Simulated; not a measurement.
# Timings for C6H7NO2: r²SCAN, CCSD(T) and more

C6H7NO2 (SMILES O=C1CC(C2CC2)=NO1) has 16 atoms, and is taken here as neutral and with spin multiplicity 1. A run at the CCSD(T)/def2-SVP level (161 basis functions) took 2.9 min, on 2 threads of an Arm Neoverse V1. Every run below took under five minutes.

Neighbour distances include: N–O 1.41 Å, C–O 1.19 to 1.37 Å, C–N 1.29 Å, C–C 1.48 to 1.52 Å. Single points, computed with an electronic-structure code. Hardware for each run: 2 threads of an Arm Neoverse V1.
- MP2 (def2-TZVPP, 377 functions; 9 frozen orbitals): 34 s; energy −437.16814 hartree, correlation energy −1.62371 hartree
- CCSD(T) (def2-SVP, 161 functions; 9 frozen orbitals): 2.9 min; energy −436.46608 hartree, correlation energy −1.42428 hartree

No cost ratio is given, since the runs differ in settings.

Another geometry was used too. Neighbour distances include: N–O 1.39 Å, C–O 1.19 to 1.36 Å, C–N 1.28 Å, C–C 1.46 to 1.52 Å. Single point, computed with an electronic-structure code. Settings: def2-SVP (161 functions); no search from other starts. r²SCAN-D4 took 6.0 s on 2 threads of an Arm Neoverse V1. Result: energy −437.41679 hartree, HOMO–LUMO gap 4.77 eV.

The CCSD(T)/def2-SVP run was launched with `dft run input.yaml --threads 2 --pin off --max-ram 5220MiB --events-out events.jsonl --progress --plain --runs-dir runs`.

Times are wall-clock times, each measured once on a host shared with other jobs, which makes it rough. The times of the program are those of a development build of December 2026. Unless noted, its times include a search for a lower state from other starts. The results hold for the settings shown, and need not be converged.
